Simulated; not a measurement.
# Timings for GeH2Br2: PBE, PBE0 and more

GeH2Br2 has 5 atoms, and is taken here with a charge of −1 and with spin multiplicity 2. A run at the PBE0-D4/def2-TZVPD level (186 basis functions) took 20 s, on 4 threads of an Intel Xeon at 2.5 GHz, building on an earlier run.

Neighbour distances: Ge–Br 2.32 Å, Ge–H 1.53 Å. Single points, computed with an electronic-structure code. Settings: def2-TZVPD (186 functions); unrestricted; no search from other starts; started from an earlier run. Each one ran with 4 threads of an Intel Xeon at 2.5 GHz.
- PBE-D4: 9.5 s; energy −7225.51886 hartree
- r²SCAN-D4: 20 s; energy −7226.56536 hartree
- PBE0-D4: 20 s; energy −7225.74863 hartree

No ratio to PBE-D4 is drawn for r²SCAN-D4 or PBE0-D4, because of a start from an earlier run. The highest filled level lies above zero in at least one run, where the extra charge is then held only by the finite basis.

The PBE0-D4 run was launched with `dft run in.yaml --threads 4 --pin off --events-out ev --progress --plain --max-ram 3916MiB`.

Times are wall-clock times, each measured once on a host shared with other jobs, which makes it rough. The program was a development build of December 2026, and later builds may differ in speed. Results belong to these settings; their convergence is not shown here.
